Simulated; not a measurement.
# What PBE and r²SCAN cost for WSi2

The system is a crystal of composition WSi2. A run at the r²SCAN level (3 atoms, 20×20×20 k mesh) finished in 92 s, on 1 thread of an AMD EPYC 9R45 (Zen 5). Every run below took under five minutes.

Cell: 3 atoms, space group I4/mmm, edges of 4.548 Å, angles of 138.4°, 138.4° and 60.3°, 13.67 Å³ per atom. Single points with forces, stress, bands on a path, DOS, Bader charges, populations and fields on a grid, computed with an electronic-structure code. Settings: a 20×20×20 k mesh; no spin polarisation. Hardware for each run: 1 thread of an AMD EPYC 9R45 (Zen 5).
- PBE (plane waves to 420 eV with PAW): 51 s; no gap, pressure 0.0 GPa, largest force 0.001 eV/Å
- r²SCAN (plane waves to 500 eV with PAW): 92 s; no gap, pressure −4.4 GPa, largest force 0.103 eV/Å

No cost ratio is given, since the runs differ in settings.

The r²SCAN run was launched with `dft run input.yaml --threads 1 --pin off --max-ram 2560MiB --backend cpu --events-out ev --progress --plain --runs-dir out`.

Times are wall-clock times, each measured once on a host shared with other jobs, which makes it rough. The program was a development build of December 2026, and later builds may differ in speed. Results belong to these settings; their convergence is not shown here.
